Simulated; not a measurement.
# Co3Sn2 at 3 levels of theory: results, times and hardware

The system is a crystal of composition Co3Sn2. A run at the r²SCAN level (5 atoms, 6×6×4 k mesh) took 99 s, on 1 thread of an AMD EPYC 7R43 (Zen 3). Every run below took under five minutes.

Cell: 5 atoms, space group P-6m2, edges of 4.223, 4.223 and 5.067 Å, angles of 90°, 90° and 120°, 15.65 Å³ per atom. Single points with forces, stress and populations, run with an electronic-structure code. Settings: spin-polarised.

| Method | Basis | k mesh | Gap (eV) | Pressure (GPa) | Largest force (eV/Å) | Net moment (μB) | Wall time | Hardware |
| --- | --- | --- | --- | --- | --- | --- | --- | --- |
| LDA | PAW, 420 eV | 12×12×8 | none | −10.7 | 0.033 | 2.36 | 2.2 min | 1 thread, Arm Neoverse V2 |
| PBE | PAW, 420 eV | 12×12×8 | none | 0.5 | 0.061 | 2.57 | 2.2 min | 1 thread, Arm Neoverse V2 |
| r²SCAN | PAW, 500 eV | 6×6×4 | none | −1.5 | 0.088 | 3.67 | 99 s | 1 thread, AMD EPYC 7R43 (Zen 3) |

No ratio to PBE is drawn for r²SCAN, since the runs differ in hardware and settings.

The r²SCAN run was launched with `dft run input.yaml --threads 1 --pin off --max-ram 2560MiB --backend cpu --events-out ev --progress --plain --runs-dir out`.

Each time is the wall time of a single run on a shared host, where other jobs can slow it. The program was a development build of December 2026, and later builds may differ in speed. With spin, its times can include a search for a lower state. Some runs may not have reached the lowest state. The results hold for the settings shown, and need not be converged.
